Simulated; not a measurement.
# Mn2Sb at 2 levels of theory: results, times and hardware

The system is a crystal of composition Mn2Sb. A run at the r²SCAN level (3 atoms, 10×10×10 k mesh) took 71 s, on 1 thread of an Arm Neoverse V2. Every run below took under five minutes.

Cell: 3 atoms, space group F-43m, edges of 4.246 Å, angles of 60°, 18.04 Å³ per atom. Single points with forces, stress and populations, computed with an electronic-structure code. Settings: a 10×10×10 k mesh; spin-polarised. Each one ran with 1 thread of an Arm Neoverse V2.

| Method | Basis | Gap (eV) | Pressure (GPa) | Net moment (μB) | Wall time | Notes |
| --- | --- | --- | --- | --- | --- | --- |
| PBE | PAW, 420 eV | none | 0.0 | 1.00 | 54 s | started from an earlier run; also bands on a path, DOS, Bader charges and fields on a grid |
| r²SCAN | PAW, 500 eV | none | 5.5 | 1.00 | 71 s |  |

No ratio is drawn from the two times, since the runs differ in settings.

The r²SCAN run was launched with `dft run input.yaml --threads 1 --pin off --max-ram 2560MiB --backend cpu --events-out ev --progress --plain --runs-dir out`.

Times are wall-clock times, each measured once on a shared host, where other jobs can slow it. The program was a development build of December 2026, and later builds may differ in speed. With spin, its times can include a search for a lower state. Some runs may not have reached the lowest state. The results hold for the settings shown, and need not be converged.
